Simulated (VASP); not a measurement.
# Timings for Rb2Se3I: PBE and r²SCAN

The system is a periodic cell of composition Rb2Se3I. A run at the r²SCAN level (6 atoms, 6×6×4 k mesh) finished in 37 min in VASP, with 1 MPI rank on an Intel Xeon.

Cell: 6 atoms, edges of 6.871, 6.870 and 7.368 Å, angles of 88.9°, 89° and 127.5°, 45.97 Å³ per atom. Single points with forces and stress, run with VASP 6.6.1. Settings: a 6×6×4 k mesh; no spin polarisation. Each run used 1 MPI rank on an Intel Xeon.
- PBE (plane waves to 520 eV with PAW (I, Rb_sv, Se); also fields on a grid): 11 min; no gap, pressure 0.0 GPa, largest force 0.015 eV/Å
- r²SCAN (plane waves to 550 eV with PAW (I, Rb_sv, Se)): 37 min; no gap, pressure −0.6 GPa, largest force 0.185 eV/Å

No cost ratio is given, since the runs differ in settings. The time of r²SCAN includes a first step with PBE, which took 10 min.

Each step of the r²SCAN run was launched with `mpirun -np 1 vasp_std > vasp.out`.

Times are wall-clock times, each measured once on a host shared with other jobs, which makes it rough. Results belong to these settings; their convergence is not shown here.
